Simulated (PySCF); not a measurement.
# C6H7O at 3 levels of theory: results, times and hardware

C6H7O (SMILES [C-]#CC=C(C)OC) has 14 atoms, and is taken here with a charge of −1 and with spin multiplicity 1. An NMR calculation at the ωB97X/aug-cc-pVDZ level (224 basis functions) needed 38 s in PySCF, on 1 thread of an Arm Neoverse V1.

Neighbour distances: C–O 1.38 to 1.44 Å, C–C 1.24 to 1.50 Å, C–H 1.09 to 1.10 Å. NMR calculations, computed with PySCF 2.14.0 (with in-house routines). Settings: density fitting. Each one ran with 1 thread of an Arm Neoverse V1.

| Method | Basis | Mean C shielding (ppm) | Mean H shielding (ppm) | HOMO–LUMO gap (eV) | Wall time | Notes |
| --- | --- | --- | --- | --- | --- | --- |
| HCTH407 | pcSseg-1 (154 functions) | 77.6 | 28.41 | 3.21 | 42 s | also field gradients and a triplet excitation |
| PBE0 | 6-31G (77 functions) | 102.5 | 29.54 | 5.84 | 4.8 s | continuum solvent, dimethylsulfoxide |
| ωB97X | aug-cc-pVDZ (224 functions) | 102.7 | 28.51 | 7.70 | 38 s | continuum solvent, benzene |

No ratio to HCTH407/pcSseg-1 is drawn for PBE0/6-31G or ωB97X/aug-cc-pVDZ, since the runs differ in settings.

Times are wall-clock times, each measured once on a host shared with other jobs, which makes it rough. Results belong to these settings; their convergence is not shown here.
